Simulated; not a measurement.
# What HF and r²SCAN cost for GaGeSiHO

GaGeSiHO has 5 atoms, and is taken here as neutral and with spin multiplicity 1. A run at the r²SCAN-D4/def2-SVP level (101 basis functions) finished in 1.8 s, on 1 thread of an Intel Xeon 6975P-C (Granite Rapids). Every run below took under ten seconds.

Neighbour distances: Ge–Si 2.23 Å, Ga–O 1.77 Å, Si–O 1.65 Å, Si–H 1.47 Å. Single points, run with an electronic-structure code. Each one ran with 1 thread of an Intel Xeon 6975P-C (Granite Rapids).
- r²SCAN-D4 (def2-SVP, 101 functions; no search from other starts): 1.8 s; energy −4366.44149 hartree, HOMO–LUMO gap 0.58 eV
- HF (STO-3G, 51 functions): 2.1 s; energy −4312.53169 hartree

No ratio is drawn from the two times, since the runs differ in settings.

The r²SCAN-D4/def2-SVP run was launched with `dft run input.yaml --threads 1 --pin off --max-ram 2610MiB --events-out events.jsonl --progress --plain --runs-dir runs`.

Each time is the wall time of a single run on a host shared with other jobs, which makes it rough. The program was a development build of December 2026, and later builds may differ in speed. Unless noted, its times include a search for a lower state from other starts. Results belong to these settings; their convergence is not shown here.
